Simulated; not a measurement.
# The cost of calculations on K3Li3P2

The system is a crystal of composition K3Li3P2. A run at the r²SCAN level (8 atoms, 6×6×6 k mesh) took 26 s, on 1 thread of an Arm Neoverse V2. Every run below took under a minute.

Cell: 8 atoms, space group R-3m, edges of 7.945 Å, angles of 43.6°, 27.01 Å³ per atom. Single points, run with an electronic-structure code. Settings: a 6×6×6 k mesh; no spin polarisation. Each run used 1 thread of an Arm Neoverse V2.

| Method | Basis | Gap (eV) | Pressure (GPa) | Largest force (eV/Å) | Wall time | Notes |
| --- | --- | --- | --- | --- | --- | --- |
| PBE | PAW, 420 eV | 1.16 | – | – | 14 s | started from an earlier run; also analysis of states |
| r²SCAN | PAW, 500 eV | 1.60 | −0.3 | 0.044 | 26 s | also forces and stress |

No cost ratio is given, since the runs differ in settings.

The r²SCAN run was launched with `dft run input.yaml --threads 1 --pin off --max-ram 2560MiB --backend cpu --events-out ev --progress --plain --runs-dir out`.

Times are wall-clock times, each measured once on a host shared with other jobs, which makes it rough. The program was a development build of December 2026, and later builds may differ in speed. Gaps are read on the k mesh, which can miss the band edges. Results belong to these settings; their convergence is not shown here.
